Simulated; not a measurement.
# The cost of calculations on C4H6BN

C4H6BN (SMILES NC1=CC=CB1) has 12 atoms, and is taken here as neutral and with spin multiplicity 1. A run at the CCSD(T)/def2-SVP level (114 basis functions) needed 16 s, on 2 threads of an Intel Xeon at 2.7 GHz. Every run below took under a minute.

Neighbour distances include: C–N 1.35 Å, C–C 1.37 to 1.46 Å, B–C 1.52 to 1.65 Å, N–H 1.01 Å. Single points, run with an electronic-structure code. Each run used 2 threads of an Intel Xeon at 2.7 GHz.

| Method | Basis | Energy (hartree) | Correlation energy (hartree) | Wall time | Notes |
| --- | --- | --- | --- | --- | --- |
| MP2 | def2-TZVPP (270 functions) | −235.05715 | −0.92901 | 12 s | 6 frozen orbitals |
| CCSD(T) | def2-SVP (114 functions) | −234.71142 | −0.84208 | 16 s | 6 frozen orbitals |

No cost ratio is given, since the runs differ in settings.

Another geometry was used too. Neighbour distances include: C–N 1.36 Å, C–C 1.35 to 1.45 Å, B–C 1.53 to 1.62 Å, N–H 1.00 to 1.01 Å. Single point, run with an electronic-structure code. Settings: def2-SVP (114 functions); no search from other starts. r²SCAN-D4 took 1.9 s on 2 threads of an Intel Xeon at 2.7 GHz. Result: energy −235.26226 hartree, HOMO–LUMO gap 1.18 eV.

The CCSD(T)/def2-SVP run was launched with `dft run input.yaml --threads 2 --pin off --max-ram 5220MiB --events-out events.jsonl --progress --plain --runs-dir runs`.

Each time is the wall time of a single run on a host shared with other jobs, which makes it rough. The times of the program are those of a development build of December 2026. Unless noted, its times include a search for a lower state from other starts. Results belong to these settings; their convergence is not shown here.
